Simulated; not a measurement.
Timings for SiSbNS: HF and r²SCAN

SiSbNS (SMILES [N]1=[S][Si]=[Sb]1) has 4 atoms, and is taken here as neutral and with spin multiplicity 3, which need not be its ground state. A run at the r²SCAN-D4/def2-SVP level (76 basis functions) finished in 6.6 s, on 1 thread of an Arm Neoverse V1. Every run below took under a minute.

Neighbour distances: Si–Sb 2.69 Å, Sb–N 1.90 Å, Si–S 2.21 Å, N–S 1.63 Å. Single points, run with an electronic-structure code. Settings: unrestricted. Each run used 1 thread of an Arm Neoverse V1.

Method     Basis                    Energy (hartree)  Wall time  Notes
r²SCAN-D4  def2-SVP (76 functions)  −982.35873        6.6 s      no search from other starts; core potential
HF         STO-3G (50 functions)    −6983.80915       11 s

No cost ratio is given, since the runs differ in settings. ⟨S²⟩ of the unrestricted determinant reaches 2.64, against 2.00 for a pure spin state.

The r²SCAN-D4/def2-SVP run was launched with:
    dft run input.yaml --threads 1 --pin off --max-ram 2610MiB --events-out events.jsonl --progress --plain --runs-dir runs

Times are wall-clock times, each measured once on a host shared with other jobs, which makes it rough. The program was a development build of December 2026, and later builds may differ in speed. Unless noted, its times include a search for a lower state from other starts. Results belong to these settings; their convergence is not shown here.
